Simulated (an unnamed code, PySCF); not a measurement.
# What r²SCAN and CCSD(T) cost for C4H13BSi

C4H13BSi (SMILES BC(C)[SiH2]CC) has 19 atoms, and is taken here as neutral and with spin multiplicity 1. A run at the CCSD(T)/def2-SVP level (153 basis functions) took 27 s in the unnamed code, on 4 threads of an Arm Neoverse V2.

Neighbour distances include: Si–C 1.89 to 1.94 Å, C–C 1.54 Å, B–C 1.54 Å, Si–H 1.50 Å. Single points, computed with the unnamed code. Each run used 4 threads of an Arm Neoverse V2.

| Method | Basis | Energy (hartree) | Correlation energy (hartree) | Wall time | Notes |
| --- | --- | --- | --- | --- | --- |
| MP2 | def2-TZVPP (379 functions) | −473.66630 | −0.94032 | 9.6 s | 10 frozen orbitals |
| CCSD(T) | def2-SVP (153 functions) | −473.30989 | −0.88358 | 27 s | 10 frozen orbitals |

No cost ratio is given, since the runs differ in settings.

Another geometry was used too. Neighbour distances include: Si–C 1.90 to 1.93 Å, C–C 1.52 to 1.53 Å, B–C 1.55 Å, Si–H 1.47 Å. NMR calculation with field gradients and fields on a grid, computed with PySCF 2.14.0 (with in-house routines). Settings: pcSseg-1 (174 functions); density fitting; PBE0. Result: mean C shielding 167.8 ppm, mean H shielding 29.05 ppm, HOMO–LUMO gap 6.79 eV.

Another geometry was used too. Neighbour distances include: Si–C 1.90 to 1.93 Å, C–C 1.53 Å, B–C 1.55 Å, Si–H 1.47 Å. Single point, run with the unnamed code. Settings: def2-SVP (153 functions); no search from other starts. r²SCAN-D4 took 1.9 s on 4 threads of an Arm Neoverse V2. Result: energy −474.20018 hartree.

The CCSD(T)/def2-SVP run was launched with `dft run input.yaml --threads 4 --pin off --max-ram 7830MiB --events-out events.jsonl --progress --plain --runs-dir runs`.

Each time is the wall time of a single run on a host shared with other jobs, which makes it rough. The unnamed code was a development build of December 2026, and later builds may differ in speed. Unless noted, its times include a search for a lower state from other starts. The results hold for the settings shown, and need not be converged.
